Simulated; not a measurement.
# The cost of calculations on CH4AsBTe

CH4AsBTe has 8 atoms, and is taken here with a charge of +1 and with spin multiplicity 2. A run at the PBE-QIDH/def2-mTZVP level (122 basis functions) finished in 14 s, on 4 threads of an Arm Neoverse V1. Every run below took under a minute.

Neighbour distances include: C–Te 2.24 Å, B–Te 2.10 Å, C–As 1.96 Å, B–C 1.51 Å. Single points, run with an electronic-structure code. Settings: def2-mTZVP (122 functions); unrestricted; core potential. Each run used 4 threads of an Arm Neoverse V1.
- ωB97X-V (density fitting; also forces): 12 s; energy −2568.68413 hartree
- PBE-QIDH (15 frozen orbitals): 14 s; energy −2567.93482 hartree

No cost ratio is given, since the runs differ in settings.

The PBE-QIDH run was launched with `dft run in.yaml --threads 4 --pin off --events-out ev --progress --plain --max-ram 10444MiB`.

Each time is the wall time of a single run on a shared host, where other jobs can slow it. The program was a development build of December 2026, and later builds may differ in speed. Unless noted, its times include a search for a lower state from other starts. The results hold for the settings shown, and need not be converged.
